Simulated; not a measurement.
# Timings for MgAl35N36H: PBE, HSE06 and more

The system is a supercell of composition MgAl35N36H. A run at the HSE06 level (73 atoms, 1×1×1 shifted k mesh) finished in 76 s, on 8 threads of an Arm Neoverse V2, building on an earlier run.

Cell: 73 atoms, edges of 9.389, 9.389 and 10.035 Å, angles of 90°, 90° and 120°, 10.49 Å³ per atom. Single points with forces, computed with an electronic-structure code. Settings: no spin polarisation. Each one ran with 8 threads of an Arm Neoverse V2.
- PBE (plane waves to 420 eV with PAW (an earlier set); 2×2×2 shifted mesh; started from an earlier run; also populations and analysis of states): 23 s; gap 4.67 eV, largest force 0.086 eV/Å
- r²SCAN (plane waves to 500 eV with PAW (an earlier set); 1×1×1 shifted mesh): 12 s; gap 5.80 eV, largest force 0.406 eV/Å
- HSE06 (plane waves to 420 eV with PAW (an earlier set); 1×1×1 shifted mesh; started from an earlier run; also populations and analysis of states): 76 s; gap 6.54 eV, largest force 0.413 eV/Å

No ratio to PBE is drawn for r²SCAN or HSE06, since the runs differ in settings.

The HSE06 run was launched with `dft run input.yaml --threads 8 --pin off --max-ram 19783MiB --backend cpu --events-out ev --progress --plain --runs-dir out`.

Each time is the wall time of a single run on a shared host, where other jobs can slow it. The times of the program are those of a development build of December 2026. Gaps lie between the cell's highest filled and lowest empty level on the k mesh. The 1×1×1 mesh is coarse, and a denser one would cost more. The results hold for the settings shown, and need not be converged.
